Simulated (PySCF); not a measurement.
# What revPBE and PBE0 cost for C4H5NO3S

C4H5NO3S (SMILES [H]N=C1CS(=O)C1C(=O)O) has 14 atoms, and is taken here as neutral and with spin multiplicity 1. An NMR calculation at the PBE0/6-31++G** level (196 basis functions) needed 24 s in PySCF, on 1 thread of an Arm Neoverse V2.

Neighbour distances include: S–O 1.48 Å, C–S 1.86 to 1.87 Å, C–O 1.20 to 1.31 Å, C–N 1.24 Å. NMR calculations, run with PySCF 2.14.0 (with in-house routines). Settings: density fitting. Hardware for each run: 1 thread of an Arm Neoverse V2.
- revPBE (pcSseg-1, 185 functions; continuum solvent, acetone): 17 s; mean C shielding 63.6 ppm, mean H shielding 24.34 ppm, HOMO–LUMO gap 4.31 eV
- PBE0 (6-31++G**, 196 functions): 24 s; mean C shielding 85.3 ppm, mean H shielding 24.52 ppm, HOMO–LUMO gap 6.49 eV

No cost ratio is given, since the runs differ in settings.

Times are wall-clock times, each measured once on a shared host, where other jobs can slow it. Results belong to these settings; their convergence is not shown here.
